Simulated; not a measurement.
# How long does CCSD(T) take for GeSi2H7?

GeSi2H7 (SMILES [SiH2][GeH2][SiH3]) has 10 atoms, and is taken here as neutral and with spin multiplicity 2. A run at the CCSD(T)/def2-TZVPP level (230 basis functions) needed 4.4 min, on 4 threads of an Arm Neoverse V2. Every run below took under five minutes.

Neighbour distances: Ge–Si 2.37 to 2.38 Å, Ge–H 1.54 Å, Si–H 1.49 Å. Single points, run with an electronic-structure code. Settings: unrestricted. Each run used 4 threads of an Arm Neoverse V2.

| Method | Basis | Energy (hartree) | Correlation energy (hartree) | Dipole (D) | Wall time | Notes |
| --- | --- | --- | --- | --- | --- | --- |
| LDA | def2-TZVPP (230 functions) | −2654.61089 | – | – | 1.4 s |  |
| BLYP-D4 | def2-TZVPP (230 functions) | −2660.21252 | – | – | 2.5 s |  |
| B97M-V | def2-TZVPP (230 functions) | −2659.62738 | – | – | 11 s |  |
| r²SCAN-D4 | def2-TZVPP (230 functions) | −2660.10157 | – | 0.16 | 6.5 s | also forces |
| HSE06-D4 | def2-TZVPP (230 functions) | −2659.64500 | – | – | 4.2 s |  |
| PBE0-D4 | def2-TZVPP (230 functions) | −2659.65912 | – | – | 4.2 s |  |
| ωB97X-V | def2-TZVPP (230 functions) | −2659.87795 | – | – | 10 s |  |
| B2PLYP | def2-TZVPP (230 functions) | −2659.53975 | – | – | 6.0 s | 19 frozen orbitals |
| MP2 | def2-QZVPP (439 functions) | −2658.12892 | −0.78017 | – | 25 s | 19 frozen orbitals |
| RPA@PBE | def2-TZVPP (230 functions) | −2658.15576 | −0.92857 | – | 4.7 s | 19 frozen orbitals |
| CCSD(T) | def2-TZVPP (230 functions) | −2657.86234 | −0.57328 | – | 4.4 min | 19 frozen orbitals |

No ratio to LDA/def2-TZVPP is drawn for the higher levels, because of different settings or searches for a lower state.

The CCSD(T)/def2-TZVPP run was launched with `dft run in.yaml --threads 4 --pin off --events-out ev --progress --plain --max-ram 10444MiB`.

Times are wall-clock times, each measured once on a host shared with other jobs, which makes it rough. The program was a development build of December 2026, and later builds may differ in speed. Unless noted, its times include a search for a lower state from other starts. The results hold for the settings shown, and need not be converged.
